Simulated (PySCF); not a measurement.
# The cost of calculations on C5H9NO

C5H9NO (SMILES CC(=O)C=C(C)N) has 16 atoms, and is taken here as neutral and with spin multiplicity 1. An NMR calculation at the PBE0/def2-SVP level (143 basis functions) needed 14 s in PySCF, on 1 thread of an Arm Neoverse V1. Every run below took under a minute.

Neighbour distances include: C–O 1.22 Å, C–N 1.36 Å, C–C 1.36 to 1.52 Å, N–H 1.00 Å. NMR calculations, run with PySCF 2.14.0 (with in-house routines). Settings: density fitting. Hardware for each run: 1 thread of an Arm Neoverse V1.
- BP86 (pcSseg-1, 164 functions): 28 s; mean C shielding 82.7 ppm, mean H shielding 28.73 ppm, HOMO–LUMO gap 3.42 eV
- PBE0 (def2-SVP, 143 functions): 14 s; mean C shielding 99.7 ppm, mean H shielding 29.06 ppm, HOMO–LUMO gap 5.71 eV

No cost ratio is given, since the runs differ in settings.

Times are wall-clock times, each measured once on a shared host, where other jobs can slow it. The results hold for the settings shown, and need not be converged.
